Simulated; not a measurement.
# LaY3O6: results and run times by method

The system is a crystal of composition LaY3O6. A run at the r²SCAN level (10 atoms, 6×6×2 k mesh) took 6.0 min, on 1 thread of an Intel Xeon at 2.5 GHz (Skylake/Cascade Lake). Every run below took under ten minutes.

Cell: 10 atoms, space group P3m1, edges of 3.744, 3.744 and 11.939 Å, angles of 90°, 90° and 120°, 14.49 Å³ per atom. Single points with forces and stress, run with an electronic-structure code. Settings: no spin polarisation. Each run used 1 thread of an Intel Xeon at 2.5 GHz (Skylake/Cascade Lake).

| Method | Basis | k mesh | Gap (eV) | Pressure (GPa) | Largest force (eV/Å) | Wall time | Notes |
| --- | --- | --- | --- | --- | --- | --- | --- |
| PBE | PAW, 420 eV | 6×6×1 | 4.01 | 0.0 | 0.010 | 11 s |  |
| r²SCAN | PAW, 500 eV | 6×6×2 | 4.47 | −2.1 | 0.052 | 6.0 min | also bands on a path, DOS, Bader charges, populations and fields on a grid |

No ratio is drawn from the two times, since the runs differ in settings.

The r²SCAN run was launched with `dft run input.yaml --threads 1 --pin off --max-ram 2560MiB --backend cpu --events-out ev --progress --plain --runs-dir out`.

Times are wall-clock times, each measured once on a host shared with other jobs, which makes it rough. The program was a development build of December 2026, and later builds may differ in speed. Gaps are read on the k mesh, which can miss the band edges. Results belong to these settings; their convergence is not shown here.
